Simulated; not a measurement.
# CHFGaGe at 4 levels of theory: results, times and hardware

CHFGaGe has 5 atoms, and is taken here with a charge of −1 and with spin multiplicity 1. A run at the CCSD(T)/def2-SVPD level (127 basis functions) needed 28 s, on 2 threads of an Arm Neoverse V1. Every run below took under a minute.

Neighbour distances: Ga–F 1.89 Å, Ge–C 1.74 Å, Ga–C 2.25 Å, C–H 1.09 Å. Single points, run with an electronic-structure code. Each run used 2 threads of an Arm Neoverse V1.
- PBE0 (def2-TZVPD, 194 functions; also forces): 7.5 s; energy −4139.84930 hartree, HOMO–LUMO gap 3.33 eV
- MP2 (def2-TZVPPD, 202 functions; 20 frozen orbitals): 6.3 s; energy −4137.46007 hartree, correlation energy −0.89149 hartree
- CCSD(T) (def2-SVPD, 127 functions; 20 frozen orbitals): 28 s; energy −4136.70931 hartree, correlation energy −0.81351 hartree

No ratio to PBE0/def2-TZVPD is drawn for MP2/def2-TZVPPD or CCSD(T)/def2-SVPD, since the runs differ in settings.

Another geometry was used too. Neighbour distances: Ga–F 1.99 Å, Ge–C 1.75 Å, Ga–C 2.28 Å, C–H 1.09 Å. Single point, run with an electronic-structure code. Settings: def2-SVPD (127 functions); no search from other starts. r²SCAN-D4 took 2.3 s on 2 threads of an Arm Neoverse V1. Result: energy −4139.76428 hartree.

The CCSD(T)/def2-SVPD run was launched with `dft run input.yaml --threads 2 --pin off --max-ram 4350MiB --events-out events.jsonl --progress --plain --runs-dir runs`.

Each time is the wall time of a single run on a shared host, where other jobs can slow it. The times of the program are those of a development build of December 2026. Unless noted, its times include a search for a lower state from other starts. Results belong to these settings; their convergence is not shown here.
